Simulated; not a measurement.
# CFGaO2 at 2 levels of theory: results, times and hardware

CFGaO2 has 5 atoms, and is taken here as neutral and with spin multiplicity 3, which need not be its ground state. A run at the r²SCAN-D4/def2-SVP level (88 basis functions) needed 11 s, on 1 thread of an Intel Xeon at 2.5 GHz (Skylake/Cascade Lake).

Neighbour distances: Ga–F 1.83 Å, Ga–O 2.02 Å, C–O 1.21 to 1.28 Å. Single points, run with an electronic-structure code. Settings: unrestricted. Hardware for each run: 1 thread of an Intel Xeon at 2.5 GHz (Skylake/Cascade Lake).

| Method | Basis | Energy (hartree) | Wall time | Notes |
| --- | --- | --- | --- | --- |
| r²SCAN-D4 | def2-SVP (88 functions) | −2212.61724 | 11 s | no search from other starts |
| HF | STO-3G (38 functions) | −2184.04446 | 26 s |  |

No cost ratio is given, since the runs differ in settings. A busy host probably lengthened the run of HF/STO-3G.

The r²SCAN-D4/def2-SVP run was launched with `dft run input.yaml --threads 1 --pin off --max-ram 2610MiB --events-out events.jsonl --progress --plain --runs-dir runs`.

Each time is the wall time of a single run on a host shared with other jobs, which makes it rough. The program was a development build of December 2026, and later builds may differ in speed. Unless noted, its times include a search for a lower state from other starts. The results hold for the settings shown, and need not be converged.
